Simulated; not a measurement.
# The cost of calculations on AuF

AuF has 2 atoms, and is taken here with a charge of +1 and with spin multiplicity 2. A run at the CCSDT(Q)/def2-TZVPP level (87 basis functions) took 2.3 min, on one NVIDIA H100 GPU and 2 threads of an AMD EPYC 7R13 (Zen 3). Every run below took under five minutes.

Neighbour distances: Au–F 2.02 Å. Single points, computed with an electronic-structure code. Settings: def2-TZVPP (87 functions); unrestricted; core potential.

| Method | Energy (hartree) | Correlation energy (hartree) | Wall time | Hardware | Notes |
| --- | --- | --- | --- | --- | --- |
| PBE | −235.12229 | – | 12 s | 1 thread, AMD EPYC 7R13 (Zen 3) |  |
| revPBE | −235.23373 | – | 12 s | 1 thread, AMD EPYC 7R13 (Zen 3) |  |
| r²SCAN | −235.18572 | – | 21 s | 1 thread, AMD EPYC 7R13 (Zen 3) | also forces |
| HF | −233.89671 | – | 4.8 s | 1 thread, AMD EPYC 7R13 (Zen 3) |  |
| B3LYP | −235.21948 | – | 11 s | 1 thread, AMD EPYC 7R13 (Zen 3) |  |
| PBE0 | −235.07026 | – | 4.6 s | 1 thread, AMD EPYC 7R13 (Zen 3) | also forces |
| ωB97M-V | −235.06568 | – | 19 s | 1 thread, AMD EPYC 7R13 (Zen 3) | also forces |
| B2PLYP | −234.90938 | – | 14 s | 1 thread, AMD EPYC 7R13 (Zen 3) | 5 frozen orbitals |
| RPA@PBE | −234.67707 | −0.86229 | 17 s | 1 thread, AMD EPYC 7R13 (Zen 3) | 5 frozen orbitals |
| CCSDT(Q) | −234.45812 | −0.56714 | 2.3 min | 1 × NVIDIA H100 + 2 threads, AMD EPYC 7R13 (Zen 3) | 5 frozen orbitals |

No ratio to PBE is drawn for the higher levels, because of different hardware or settings or searches for a lower state. Some correlated runs don't start from the lowest Hartree–Fock determinant. The T1 diagnostic reaches 0.057, so coupled cluster is less dependable here than usual.

The CCSDT(Q) run was launched with `dft run in.yaml --threads 2 --pin off --events-out ev --progress --plain --max-ram 16896MiB --backend cuda --devices 0, --max-vram 18GiB`.

Times are wall-clock times, each measured once on a host shared with other jobs, which makes it rough. Other jobs may have used the GPU too. The program was a development build of December 2026, and later builds may differ in speed. Unless noted, its times include a search for a lower state from other starts. Results belong to these settings; their convergence is not shown here.
